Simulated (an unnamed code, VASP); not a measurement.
# B3Sb2As at 4 levels of theory: results, times and hardware

The system is a crystal of composition B3Sb2As. A run at the HSE06 level (6 atoms, 6×6×6 k mesh) finished in 10 min in the unnamed code, on 4 threads of an AMD EPYC (Zen 3).

Cell: 6 atoms, space group I-4m2, edges of 8.075 Å, angles of 154.2°, 154.2° and 36.8°, 16.58 Å³ per atom. Single points with forces, stress and bands on a path, run with the unnamed code. Settings: no spin polarisation. Each one ran with 4 threads of an AMD EPYC (Zen 3).
- PBE (plane waves to 420 eV with PAW; 10×10×10 mesh): 18 s; gap 0.72 eV, pressure 1.6 GPa, largest force 0.037 eV/Å
- r²SCAN (plane waves to 500 eV with PAW; 10×10×10 mesh; also fields on a grid): 41 s; gap 0.84 eV, pressure 0.0 GPa, largest force 0.000 eV/Å
- HSE06 (plane waves to 420 eV with PAW; 6×6×6 mesh): 10 min; gap 1.27 eV, pressure −1.4 GPa, largest force 0.010 eV/Å
- PBE0 (plane waves to 420 eV with PAW; 6×6×6 mesh): 8.8 min; gap 1.94 eV, pressure −1.5 GPa, largest force 0.014 eV/Å

No ratio to PBE is drawn for r²SCAN, HSE06 or PBE0, since the runs differ in settings.

Starting cell: 6 atoms, space group I-4m2, edges of 8.114 Å, angles of 154.2°, 154.2° and 36.8°, 16.82 Å³ per atom. Relaxation of cell and atoms, computed with VASP 6.6.1. Settings: plane waves to 550 eV with PAW (As, B, Sb); a 10×10×10 k mesh; no spin polarisation; r²SCAN with 1 MPI rank on an AMD EPYC (Zen 5). Result: relaxed volume 16.64 Å³/atom, gap 0.83 eV.

The HSE06 run was launched with `dft run input.yaml --threads 4 --pin off --max-ram 6451MiB --backend cpu --events-out ev --progress --plain --runs-dir out`.

Times are wall-clock times, each measured once on a shared host, where other jobs can slow it. The unnamed code was a development build of December 2026, and later builds may differ in speed. Gaps are read on the k mesh, which can miss the band edges. The results hold for the settings shown, and need not be converged.
